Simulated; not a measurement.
# How long does RPA@PBE take for C8H10GeO2Ru?

C8H10GeO2Ru has 22 atoms, and is taken here as neutral and with spin multiplicity 1. A run at the RPA@PBE/def2-SVP level (253 basis functions) needed 15 s, on 4 threads of an Arm Neoverse V2. Every run below took under a minute.

Neighbour distances include: Ru–Ge 2.47 Å, Ru–C 1.85 to 2.29 Å, C–O 1.16 Å, C–C 1.43 to 1.50 Å. Single points, run with an electronic-structure code. Settings: core potential. Each one ran with 4 threads of an Arm Neoverse V2.

| Method | Basis | Energy (hartree) | Correlation energy (hartree) | HOMO–LUMO gap (eV) | Dipole (D) | Wall time | Notes |
| --- | --- | --- | --- | --- | --- | --- | --- |
| PBE-D4 | def2-TZVP (458 functions) | −2632.73547 | – | 3.86 | – | 9.5 s | no search from other starts; started from an earlier run |
| revPBE-D4 | def2-TZVP (458 functions) | −2633.39504 | – | 3.88 | – | 9.5 s | no search from other starts; started from an earlier run |
| r²SCAN-D4 | def2-TZVP (458 functions) | −2633.34083 | – | 4.21 | 4.82 | 23 s | no search from other starts; started from an earlier run; also forces |
| PBE0-D4 | def2-TZVP (458 functions) | −2632.74957 | – | 5.84 | – | 24 s | no search from other starts; started from an earlier run |
| MP2 | def2-SVP (253 functions) | −2629.58627 | −2.20769 | – | – | 9.5 s | 19 frozen orbitals; no search from other starts; started from an earlier run |
| RPA@PBE | def2-SVP (253 functions) | −2630.43152 | −3.19258 | – | – | 15 s | 19 frozen orbitals |

No ratio to PBE-D4/def2-TZVP is drawn for the higher levels, because of different settings or a start from an earlier run.

The RPA@PBE/def2-SVP run was launched with `dft run in.yaml --threads 4 --pin off --events-out ev --progress --plain --max-ram 6963MiB`.

Each time is the wall time of a single run on a host shared with other jobs, which makes it rough. The program was a development build of December 2026, and later builds may differ in speed. Unless noted, its times include a search for a lower state from other starts. Results belong to these settings; their convergence is not shown here.
